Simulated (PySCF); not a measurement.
# Timings for C5H3MgN: PBE0 and B3LYP

C5H3MgN has 10 atoms, and is taken here with a charge of +2 and with spin multiplicity 1. A run at the B3LYP-D3(BJ)/def2-TZVP level (236 basis functions) finished in 11 s in PySCF, on 1 thread of an Intel Xeon 6975P-C (Granite Rapids).

Neighbour distances: Mg–N 1.89 Å, C–N 1.19 Å, C–C 1.34 to 1.39 Å, C–H 1.09 to 1.10 Å. NMR calculation, computed with PySCF 2.14.0 (with in-house routines). Settings: pcSseg-1 (133 functions); density fitting. PBE0 took 6.9 s on 1 thread of an Intel Xeon 6975P-C (Granite Rapids). Result: mean C shielding 45.6 ppm, mean H shielding 22.66 ppm, HOMO–LUMO gap 1.89 eV.

The geometry is the same as above. Single point with fields on a grid, computed with PySCF 2.14.0 (with in-house routines). Settings: def2-TZVP (236 functions); density fitting. B3LYP-D3(BJ) took 11 s on 1 thread of an Intel Xeon 6975P-C (Granite Rapids). Result: energy −446.54978 hartree, HOMO–LUMO gap 1.28 eV.

Each time is the wall time of a single run on a host shared with other jobs, which makes it rough. The results hold for the settings shown, and need not be converged.
